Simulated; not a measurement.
# Timings for Ag4InCl3: PBE and r²SCAN

The system is a crystal of composition Ag4InCl3. A run at the r²SCAN level (8 atoms, 6×6×6 k mesh) finished in 83 s, on 1 thread of an Arm Neoverse V2. Every run below took under five minutes.

Cell: 8 atoms, space group R3m, edges of 6.675 Å, angles of 67.7°, 30.58 Å³ per atom. Single points with forces and stress, computed with an electronic-structure code. Settings: no spin polarisation. Hardware for each run: 1 thread of an Arm Neoverse V2.
- PBE (plane waves to 420 eV with PAW; 3×3×3 mesh): 7.1 s; gap 2.60 eV, pressure 0.0 GPa, largest force 0.004 eV/Å
- r²SCAN (plane waves to 500 eV with PAW; 6×6×6 mesh): 83 s; gap 2.57 eV, pressure −1.2 GPa, largest force 0.173 eV/Å

No cost ratio is given, since the runs differ in settings.

The r²SCAN run was launched with `dft run input.yaml --threads 1 --pin off --max-ram 2560MiB --backend cpu --events-out ev --progress --plain --runs-dir out`.

Each time is the wall time of a single run on a shared host, where other jobs can slow it. The times of the program are those of a development build of December 2026. Gaps are read on the k mesh, which can miss the band edges. The results hold for the settings shown, and need not be converged.
